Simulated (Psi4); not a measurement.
# How long does B2PLYP take for CH2BCl2?

CH2BCl2 has 6 atoms, and is taken here with a charge of −1 and with spin multiplicity 1. A run at the B2PLYP/aug-cc-pVDZ level (118 basis functions) needed 24 s in Psi4, on 1 thread of an Intel Xeon 6975P-C (Granite Rapids). Every run below took under five minutes.

Neighbour distances: B–Cl 1.74 Å, B–C 1.49 Å, C–H 1.08 Å. Single points, run with Psi4 1.11.
- HF (3-21G, 48 functions; also forces): 4.2 s on 1 thread of an Intel Xeon Platinum 8375C (Ice Lake); energy −978.02819 hartree, HOMO–LUMO gap 13.11 eV
- HSE06 (aug-cc-pVDZ, 118 functions; also forces): 2.4 min on 1 thread of an Intel Xeon Platinum 8375C (Ice Lake); energy −984.34768 hartree, HOMO–LUMO gap 2.96 eV
- ωB97M-V (aug-cc-pVDZ, 118 functions): 98 s on 1 thread of an Intel Xeon 6975P-C (Granite Rapids); energy −984.61677 hartree, HOMO–LUMO gap 5.99 eV
- B2PLYP (aug-cc-pVDZ, 118 functions; 12 frozen orbitals): 24 s on 1 thread of an Intel Xeon 6975P-C (Granite Rapids); energy −984.33157 hartree

At the same numerical settings on the same kind of machine, B2PLYP/aug-cc-pVDZ took about 0.25 times as long as ωB97M-V/aug-cc-pVDZ. A ratio under one can come from fewer iterations or a quieter host. The highest filled level lies above zero in at least one run, where the extra charge is then held only by the finite basis. A busy host probably lengthened the run of HF/3-21G.

The B2PLYP/aug-cc-pVDZ run was launched with `python run_ase.py`.

Times are wall-clock times, each measured once on a shared host, where other jobs can slow it. Results belong to these settings; their convergence is not shown here.
